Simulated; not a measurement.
# How long does r²SCAN take for Ti2TeS?

The system is a crystal of composition Ti2TeS. A run at the r²SCAN level (16 atoms, 4×8×6 k mesh) finished in 7.2 min, on 1 thread of an Intel Xeon 6975P-C (Granite Rapids).

Cell: 16 atoms, space group Pnma, edges of 12.274, 3.644 and 6.504 Å, angles of 90°, 18.18 Å³ per atom. Single points with forces, stress, bands on a path, DOS, populations and fields on a grid, run with an electronic-structure code. Settings: a 4×8×6 k mesh; no spin polarisation. Each run used 1 thread of an Intel Xeon 6975P-C (Granite Rapids).
- PBE (plane waves to 420 eV with PAW): 5.3 min; no gap, pressure 0.0 GPa, largest force 0.010 eV/Å
- r²SCAN (plane waves to 500 eV with PAW): 7.2 min; no gap, pressure −0.4 GPa, largest force 0.127 eV/Å

No ratio is drawn from the two times, since the runs differ in settings.

The r²SCAN run was launched with `dft run input.yaml --threads 1 --pin off --max-ram 2560MiB --backend cpu --events-out ev --progress --plain --runs-dir out`.

Each time is the wall time of a single run on a shared host, where other jobs can slow it. The times of the program are those of a development build of December 2026. Results belong to these settings; their convergence is not shown here.
